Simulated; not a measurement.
# How long does CCSD(T) take for CH4FGaS?

CH4FGaS (SMILES FC[S][GaH2]) has 8 atoms, and is taken here as neutral and with spin multiplicity 1. A run at the CCSD(T)/def2-TZVPP level (208 basis functions) needed 60 s, on 4 threads of an Arm Neoverse V2. Every run below took under five minutes.

Neighbour distances include: Ga–S 2.20 Å, C–S 1.81 Å, C–F 1.37 Å, Ga–H 1.56 Å. Single points, run with an electronic-structure code. Each run used 4 threads of an Arm Neoverse V2.

| Method | Basis | Energy (hartree) | Correlation energy (hartree) | HOMO–LUMO gap (eV) | Dipole (D) | Wall time | Notes |
| --- | --- | --- | --- | --- | --- | --- | --- |
| BLYP-D4 | def2-TZVPP (208 functions) | −2463.53331 | – | 4.07 | – | 1.2 s |  |
| revPBE-D4 | def2-TZVPP (208 functions) | −2463.24267 | – | 4.21 | – | 1.2 s |  |
| B97M-V | def2-TZVPP (208 functions) | −2462.98023 | – | 4.57 | – | 6.0 s |  |
| r²SCAN-D4 | def2-TZVPP (208 functions) | −2463.38183 | – | 4.66 | 1.53 | 2.9 s | also forces |
| HSE06-D4 | def2-TZVPP (208 functions) | −2462.93747 | – | 5.32 | – | 2.1 s |  |
| PBE0-D4 | def2-TZVPP (208 functions) | −2462.95219 | – | 6.08 | – | 1.9 s |  |
| r²SCANh-D4 | def2-TZVPP (208 functions) | −2463.36171 | – | 5.36 | – | 3.4 s |  |
| B2PLYP | def2-TZVPP (208 functions) | −2462.89893 | – | – | – | 3.2 s | 16 frozen orbitals |
| MP2 | def2-QZVPP (393 functions) | −2461.67917 | −1.12422 | – | – | 11 s | 16 frozen orbitals |
| RPA@PBE | def2-TZVPP (208 functions) | −2461.75058 | −1.32381 | – | – | 2.8 s | 16 frozen orbitals |
| CCSD(T) | def2-TZVPP (208 functions) | −2461.38430 | −0.88728 | – | – | 60 s | 16 frozen orbitals |

At the same numerical settings on the same kind of machine, B2PLYP/def2-TZVPP took about 2.6 times as long as BLYP-D4/def2-TZVPP, RPA@PBE/def2-TZVPP about 2.3 times and CCSD(T)/def2-TZVPP about 50 times. No ratio to BLYP-D4/def2-TZVPP is drawn for r²SCAN-D4/def2-TZVPP or MP2/def2-QZVPP, since the runs differ in settings.

The CCSD(T)/def2-TZVPP run was launched with `dft run in.yaml --threads 4 --pin off --events-out ev --progress --plain --max-ram 10444MiB`.

Times are wall-clock times, each measured once on a host shared with other jobs, which makes it rough. The program was a development build of December 2026, and later builds may differ in speed. Unless noted, its times include a search for a lower state from other starts. Results belong to these settings; their convergence is not shown here.
